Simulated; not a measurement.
# How long does CCSD(T) take for C5H9NSi?

C5H9NSi (SMILES CC[SiH]1C=CC=N1) has 16 atoms, and is taken here as neutral and with spin multiplicity 1. A run at the CCSD(T)/def2-SVP level (147 basis functions) finished in 22 s, on 4 threads of an Arm Neoverse V2. Every run below took under a minute.

Neighbour distances include: Si–N 1.79 Å, Si–C 1.88 to 1.89 Å, C–N 1.28 Å, C–C 1.35 to 1.53 Å. Single points, computed with an electronic-structure code. Each run used 4 threads of an Arm Neoverse V2.
- MP2 (def2-TZVPP, 354 functions; 11 frozen orbitals): 8.7 s; energy −539.19410 hartree, correlation energy −1.13506 hartree
- CCSD(T) (def2-SVP, 147 functions; 11 frozen orbitals): 22 s; energy −538.70822 hartree, correlation energy −1.03343 hartree

No ratio is drawn from the two times, since the runs differ in settings.

Another geometry was used too. Neighbour distances include: Si–N 1.75 Å, Si–C 1.90 Å, C–N 1.27 Å, C–C 1.34 to 1.52 Å. Single point, computed with an electronic-structure code. Settings: def2-SVP (147 functions); no search from other starts. r²SCAN-D4 took 1.8 s on 4 threads of an Arm Neoverse V2. Result: energy −539.72259 hartree.

The CCSD(T)/def2-SVP run was launched with `dft run input.yaml --threads 4 --pin off --max-ram 7830MiB --events-out events.jsonl --progress --plain --runs-dir runs`.

Each time is the wall time of a single run on a host shared with other jobs, which makes it rough. The program was a development build of December 2026, and later builds may differ in speed. Unless noted, its times include a search for a lower state from other starts. The results hold for the settings shown, and need not be converged.
